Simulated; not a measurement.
# How long does CCSD(T) take for C5H4F3NS?

C5H4F3NS (SMILES Cc1ncc(C(F)(F)F)s1) has 14 atoms, and is taken here as neutral and with spin multiplicity 1. A run at the CCSD(T)/def2-SVP level (164 basis functions) took 3.2 min, on 2 threads of an Intel Xeon at 2.7 GHz. Every run below took under five minutes.

Neighbour distances include: C–S 1.73 to 1.76 Å, C–F 1.34 to 1.35 Å, C–N 1.31 to 1.36 Å, C–C 1.37 to 1.49 Å. Single points, computed with an electronic-structure code. Hardware for each run: 2 threads of an Intel Xeon at 2.7 GHz.
- MP2 (def2-TZVPP, 377 functions; 14 frozen orbitals): 44 s; energy −944.10937 hartree, correlation energy −1.90875 hartree
- CCSD(T) (def2-SVP, 164 functions; 14 frozen orbitals): 3.2 min; energy −943.00292 hartree, correlation energy −1.59308 hartree

No cost ratio is given, since the runs differ in settings.

Another geometry was used too. Neighbour distances include: C–S 1.73 to 1.76 Å, C–F 1.34 to 1.35 Å, C–N 1.28 to 1.35 Å, C–C 1.36 to 1.48 Å. Single point, computed with an electronic-structure code. Settings: def2-SVP (164 functions); no search from other starts. r²SCAN-D4 took 6.0 s on 2 threads of an Intel Xeon at 2.7 GHz. Result: energy −944.59965 hartree, HOMO–LUMO gap 4.61 eV.

The CCSD(T)/def2-SVP run was launched with `dft run input.yaml --threads 2 --pin off --max-ram 5220MiB --events-out events.jsonl --progress --plain --runs-dir runs`.

Each time is the wall time of a single run on a shared host, where other jobs can slow it. The program was a development build of December 2026, and later builds may differ in speed. Unless noted, its times include a search for a lower state from other starts. Results belong to these settings; their convergence is not shown here.
